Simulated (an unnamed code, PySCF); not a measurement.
# The cost of calculations on HfHOI3

HfHOI3 (SMILES [OH][Hf]([I])([I])[I]) has 6 atoms, and is taken here as neutral and with spin multiplicity 1. A run at the CCSD(T)/def2-SVP level (129 basis functions) needed 25 s in the unnamed code, on 4 threads of an Intel Xeon Platinum 8375C (Ice Lake).

Neighbour distances: Hf–I 2.70 Å, Hf–O 1.87 Å, O–H 0.95 Å. Single points, run with the unnamed code. Settings: core potential. Each run used 4 threads of an Intel Xeon Platinum 8375C (Ice Lake).

| Method | Basis | Energy (hartree) | Correlation energy (hartree) | HOMO–LUMO gap (eV) | Dipole (D) | Wall time | Notes |
| --- | --- | --- | --- | --- | --- | --- | --- |
| BLYP-D4 | def2-TZVPP (251 functions) | −1017.11538 | – | 3.77 | – | 2.8 s |  |
| revPBE-D4 | def2-TZVPP (251 functions) | −1017.45739 | – | 3.84 | – | 2.4 s |  |
| B97M-V | def2-TZVPP (251 functions) | −1017.23709 | – | 4.29 | – | 10 s |  |
| r²SCAN-D4 | def2-TZVPP (251 functions) | −1017.64306 | – | 4.25 | 2.63 | 5.5 s | also forces |
| HSE06-D4 | def2-TZVPP (251 functions) | −1017.24716 | – | 4.84 | – | 4.1 s |  |
| PBE0-D4 | def2-TZVPP (251 functions) | −1017.25617 | – | 5.59 | – | 3.8 s |  |
| ωB97X-V | def2-TZVPP (251 functions) | −1017.21104 | – | 9.69 | – | 9.5 s |  |
| PBE-QIDH | def2-TZVPP (251 functions) | −1016.70874 | – | – | – | 8.0 s | 13 frozen orbitals |
| MP2 | def2-TZVPP (251 functions) | −1015.30222 | −2.05043 | – | – | 5.5 s | 13 frozen orbitals |
| RPA@PBE | def2-TZVPP (251 functions) | −1015.83063 | −2.65148 | – | – | 8.5 s | 13 frozen orbitals |
| CCSD(T) | def2-SVP (129 functions) | −1013.90814 | −0.80329 | – | – | 25 s | 13 frozen orbitals |

At the same numerical settings on the same kind of machine, PBE-QIDH/def2-TZVPP took about 2.9 times as long as BLYP-D4/def2-TZVPP, MP2/def2-TZVPP about 2.0 times and RPA@PBE/def2-TZVPP about 3.1 times. No ratio to BLYP-D4/def2-TZVPP is drawn for r²SCAN-D4/def2-TZVPP or CCSD(T)/def2-SVP, since the runs differ in settings.

Neighbour distances: Hf–I 2.70 Å, Hf–O 1.87 Å, O–H 0.95 Å. Single points, computed with PySCF 2.14.0. Settings: density fitting; core potential. Each run used 2 threads of an Arm Neoverse V2.

| Method | Basis | Energy (hartree) | Correlation energy (hartree) | HOMO–LUMO gap (eV) | Dipole (D) | Notes |
| --- | --- | --- | --- | --- | --- | --- |
| PBE-D4 | def2-TZVPP (251 functions) | −1017.21281 | – | 3.81 | 2.55 |  |
| r²SCAN-D4 | def2-TZVPP (251 functions) | −1017.64311 | – | 4.25 | 2.63 |  |
| ωB97M-V | def2-TZVPP (251 functions) | −1017.14916 | – | 9.46 | 2.73 |  |
| B2PLYP | def2-TZVPP (251 functions) | −1016.65436 | – | – | – | 13 frozen orbitals |
| MP2 | def2-TZVPP (251 functions) | −1015.30211 | −2.05043 | – | – | 13 frozen orbitals |
| CCSD(T) | def2-SVP (129 functions) | −1013.90811 | −0.80340 | – | – | 13 frozen orbitals |

The CCSD(T)/def2-SVP (unnamed code) run was launched with `dft run in.yaml --threads 4 --pin off --events-out ev --progress --plain --max-ram 11315MiB`.

Times are wall-clock times, each measured once on a host shared with other jobs, which makes it rough. The times of the unnamed code are those of a development build of December 2026. Unless noted, its times include a search for a lower state from other starts. Results belong to these settings; their convergence is not shown here.
